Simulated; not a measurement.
# The cost of calculations on SeSO

SeSO (SMILES O=[Se]=S) has 3 atoms, and is taken here as neutral and with spin multiplicity 1. A run at the CCSD(T)/def2-TZVPP level (121 basis functions) took 17 s, on 1 thread of an Arm Neoverse V1. Every run below took under a minute.

Neighbour distances: Se–S 2.05 Å, Se–O 1.63 Å. Single points, run with an electronic-structure code. Hardware for each run: 1 thread of an Arm Neoverse V1.
- PBE0 (def2-TZVPD, 143 functions; also forces): 5.7 s; energy −2874.47381 hartree, HOMO–LUMO gap 3.61 eV, dipole 2.19 D
- CCSD(T) (def2-TZVPP, 121 functions; 15 frozen orbitals): 17 s; energy −2872.94278 hartree, correlation energy −0.74219 hartree

No cost ratio is given, since the runs differ in settings.

Another geometry was used too. Neighbour distances: Se–S 2.04 Å, Se–O 1.59 Å. Single point, computed with an electronic-structure code. Settings: def2-SVP (64 functions); no search from other starts. r²SCAN-D4 took 1.6 s on 1 thread of an Arm Neoverse V1. Result: energy −2874.37566 hartree.

The CCSD(T)/def2-TZVPP run was launched with `dft run input.yaml --threads 1 --pin off --max-ram 2610MiB --events-out events.jsonl --progress --plain --runs-dir runs`.

Each time is the wall time of a single run on a host shared with other jobs, which makes it rough. The program was a development build of December 2026, and later builds may differ in speed. Unless noted, its times include a search for a lower state from other starts. Results belong to these settings; their convergence is not shown here.
